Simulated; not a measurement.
# How long does PBE0 take for C2H3CuO?

C2H3CuO has 7 atoms, and is taken here with a charge of −1 and with spin multiplicity 2. A run at the PBE0-D4/def2-TZVPD level (189 basis functions) took 38 s, on 4 threads of an Arm Neoverse V1, building on an earlier run. Every run below took under five minutes.

Neighbour distances: Cu–C 1.82 to 1.92 Å, C–O 1.15 Å, C–H 1.11 Å. Single points, run with an electronic-structure code. Settings: def2-TZVPD (189 functions); unrestricted; no search from other starts; started from an earlier run. Each one ran with 4 threads of an Arm Neoverse V1.
- PBE-D4: 24 s; energy −1793.43074 hartree
- r²SCAN-D4: 60 s; energy −1793.75167 hartree
- PBE0-D4: 38 s; energy −1793.41545 hartree

No ratio to PBE-D4 is drawn for r²SCAN-D4 or PBE0-D4, because of a start from an earlier run. The highest filled level lies above zero in at least one run, where the extra charge is then held only by the finite basis.

The PBE0-D4 run was launched with `dft run in.yaml --threads 4 --pin off --events-out ev --progress --plain --max-ram 3916MiB`.

Each time is the wall time of a single run on a host shared with other jobs, which makes it rough. The times of the program are those of a development build of December 2026. Results belong to these settings; their convergence is not shown here.
